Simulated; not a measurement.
# Timings for Pt2H: PBE, RPA@PBE and more

Pt2H has 3 atoms, and is taken here with a charge of −1 and with spin multiplicity 5, which need not be its ground state. A run at the RPA@PBE/def2-TZVPD level (95 basis functions) took 2.6 s, on 4 threads of an Arm Neoverse V2, building on an earlier run. Every run below took under a minute.

Neighbour distances: Pt–Pt 2.39 Å, Pt–H 1.66 Å. Single points, computed with an electronic-structure code. Settings: def2-TZVPD (95 functions); unrestricted; core potential; started from an earlier run. Each run used 4 threads of an Arm Neoverse V2.

| Method | Energy (hartree) | Correlation energy (hartree) | Wall time | Notes |
| --- | --- | --- | --- | --- |
| BLYP-D4 | −239.25480 | – | 3.8 s | no search from other starts |
| PBE-D4 | −239.36491 | – | 2.4 s | no search from other starts |
| r²SCAN-D4 | −239.37603 | – | 9.0 s | no search from other starts |
| HF | −237.38391 | – | 1.6 s | no search from other starts |
| CAM-B3LYP-D4 | −239.13910 | – | 6.5 s | no search from other starts |
| PBE0-D4 | −239.23485 | – | 9.0 s |  |
| r²SCAN0-D4 | −239.22944 | – | 12 s | no search from other starts |
| MP2 | −238.23590 | −0.85200 | 1.9 s | no frozen orbitals; no search from other starts |
| RPA@PBE | −238.49984 | −1.21183 | 2.6 s | no frozen orbitals; no search from other starts |

No ratio to PBE-D4 is drawn for the higher levels, because of different settings or a start from an earlier run. The highest filled level lies above zero in at least one run, where the extra charge is then held only by the finite basis.

The RPA@PBE run was launched with `dft run in.yaml --threads 4 --pin off --events-out ev --progress --plain --max-ram 3916MiB`.

Times are wall-clock times, each measured once on a shared host, where other jobs can slow it. The program was a development build of December 2026, and later builds may differ in speed. Unless noted, its times include a search for a lower state from other starts. The results hold for the settings shown, and need not be converged.
